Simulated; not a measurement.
The cost of calculations on Au2F

Au2F has 3 atoms, and is taken here with a charge of +1 and with spin multiplicity 1. A run at the CCSD(T)/def2-TZVPP level (143 basis functions) finished in 21 s, on 4 threads of an Arm Neoverse V1, building on an earlier run. Every run below took under a minute.

Neighbour distances: Au–F 2.10 Å. Single points, run with an electronic-structure code. Settings: no search from other starts; core potential; started from an earlier run. Each run used 4 threads of an Arm Neoverse V1.

Method      Basis                       Energy (hartree)  Correlation energy (hartree)  HOMO–LUMO gap (eV)  Wall time  Notes
BLYP-D4     def2-TZVP (111 functions)   −370.99445        –                             1.41                0.85 s
PBE-D4      def2-TZVP (111 functions)   −371.00650        –                             1.49                0.85 s
r²SCAN-D4   def2-TZVP (111 functions)   −371.08754        –                             1.91                2.2 s
BHLYP-D4    def2-TZVP (111 functions)   −370.73834        –                             6.34                1.4 s
r²SCANh-D4  def2-TZVP (111 functions)   −371.03624        –                             2.84                2.2 s
ωB97M-V     def2-TZVP (111 functions)   −370.84575        –                             8.56                3.9 s
MP2         def2-TZVP (111 functions)   −369.82892        −1.00549                      –                   0.80 s     1 frozen orbital
RPA@PBE     def2-TZVP (111 functions)   −370.12398        −1.37077                      –                   2.0 s      1 frozen orbital
CCSD(T)     def2-TZVPP (143 functions)  −370.18481        −1.36018                      –                   21 s       1 frozen orbital

No ratio to PBE-D4/def2-TZVP is drawn for the higher levels, because of different settings or a start from an earlier run.

The CCSD(T)/def2-TZVPP run was launched with:
    dft run in.yaml --threads 4 --pin off --events-out ev --progress --plain --max-ram 3916MiB

Times are wall-clock times, each measured once on a shared host, where other jobs can slow it. The program was a development build of December 2026, and later builds may differ in speed. The results hold for the settings shown, and need not be converged.
